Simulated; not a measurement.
# The cost of calculations on Ga4As3N

The system is a crystal of composition Ga4As3N. A run at the HSE06 level (8 atoms, 2×4×2 k mesh) finished in 57 s, on one NVIDIA H100 GPU and 2 threads of an AMD EPYC 7R13 (Zen 3).

Cell: 8 atoms, space group Pm, edges of 6.227, 3.799 and 6.592 Å, angles of 90°, 90.4° and 90°, 19.49 Å³ per atom. Single points with forces, stress and bands on a path, run with an electronic-structure code. Settings: no spin polarisation.
- PBE (plane waves to 420 eV with PAW; 4×6×4 mesh; also fields on a grid): 32 s on 2 threads of an AMD EPYC 7R13 (Zen 3); no gap, pressure 3.2 GPa, largest force 0.133 eV/Å
- r²SCAN (plane waves to 500 eV with PAW; 4×6×4 mesh): 36 s on 2 threads of an AMD EPYC 7R13 (Zen 3); no gap, pressure 0.0 GPa, largest force 0.001 eV/Å
- HSE06 (plane waves to 420 eV with PAW; 2×4×2 mesh): 57 s on one NVIDIA H100 GPU and 2 threads of an AMD EPYC 7R13 (Zen 3); gap 0.40 eV, pressure 0.6 GPa, largest force 0.230 eV/Å

No ratio to PBE is drawn for r²SCAN or HSE06, since the runs differ in hardware or settings.

Starting cell: 8 atoms, space group Pm, edges of 6.308, 3.840 and 6.700 Å, angles of 90°, 90.4° and 90°, 20.28 Å³ per atom. Relaxation of cell and atoms, run with an electronic-structure code. Settings: plane waves to 500 eV with PAW; a 4×6×4 k mesh; no spin polarisation. r²SCAN took 2.5 min on 2 threads of an AMD EPYC 7R13 (Zen 3). Result: relaxed volume 19.49 Å³/atom, gap 0.08 eV.

The r²SCAN (relaxation) run was launched with `dft run input.yaml --threads 2 --pin off --max-ram 29491MiB --backend cpu --events-out ev --progress --plain --runs-dir out`.

Times are wall-clock times, each measured once on a shared host, where other jobs can slow it. Other jobs may have used the GPU too. The program was a development build of December 2026, and later builds may differ in speed. Gaps are read on the k mesh, which can miss the band edges. The results hold for the settings shown, and need not be converged.
